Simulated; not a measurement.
Timings for CH4FGeSn: r²SCAN and PBE0

CH4FGeSn has 8 atoms, and is taken here with a charge of +1 and with spin multiplicity 3, which need not be its ground state. A run at the PBE0/def2-TZVPD level (223 basis functions) took 9.6 s, on 2 threads of an Intel Xeon 6975P-C (Granite Rapids). Every run below took under ten seconds.

Neighbour distances include: Sn–Ge 3.20 Å, Sn–F 2.23 Å, Sn–C 2.27 Å, Ge–F 1.95 Å. Single point, computed with an electronic-structure code. Settings: def2-TZVPD (223 functions); unrestricted; core potential. PBE0 took 9.6 s on 2 threads of an Intel Xeon 6975P-C (Granite Rapids). Result: energy −2431.02118 hartree.

Another geometry was used too. Neighbour distances include: Sn–Ge 3.14 Å, Sn–F 2.20 Å, Sn–C 2.23 Å, Ge–F 1.91 Å. Single point, run with an electronic-structure code. Settings: def2-SVP (106 functions); unrestricted; no search from other starts; core potential. r²SCAN-D4 took 2.3 s on 2 threads of an Intel Xeon 6975P-C (Granite Rapids). Result: energy −2430.99550 hartree.

The PBE0/def2-TZVPD run was launched with:
    dft run input.yaml --threads 2 --pin off --max-ram 4350MiB --events-out events.jsonl --progress --plain --runs-dir runs

Each time is the wall time of a single run on a host shared with other jobs, which makes it rough. The program was a development build of December 2026, and later builds may differ in speed. Unless noted, its times include a search for a lower state from other starts. The results hold for the settings shown, and need not be converged.
